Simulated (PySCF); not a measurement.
# How long does r²SCAN take for Eu2F3?

Eu2F3 has 5 atoms, and is taken here with a charge of +1 and with spin multiplicity 1. A run at the r²SCAN level (104 basis functions) finished in 14 s in PySCF, on 2 threads of an Arm Neoverse N1, building on an earlier run. Every run below took under a minute.

Neighbour distances: Eu–Eu 3.32 Å, Eu–F 2.30 Å. Single points with forces, computed with PySCF 2.14.0. Settings: Eu lcecp-0-SVP with ECP53, F def2-SVP (104 functions); density fitting; 7 f electrons in the core, outside the multiplicity; started from an earlier run. Each run used 2 threads of an Arm Neoverse N1.
- BLYP: 11 s; energy −358.11345 hartree, HOMO–LUMO gap 5.66 eV
- M06-L: 15 s; energy −358.18134 hartree, HOMO–LUMO gap 6.75 eV
- r²SCAN: 14 s; energy −358.09515 hartree, HOMO–LUMO gap 6.89 eV

No ratio to BLYP is drawn for M06-L or r²SCAN, because of a start from an earlier run.

The r²SCAN run was launched with `OMP_NUM_THREADS=2 python run.py`.

Each time is the wall time of a single run on a shared host, where other jobs can slow it. The results hold for the settings shown, and need not be converged.
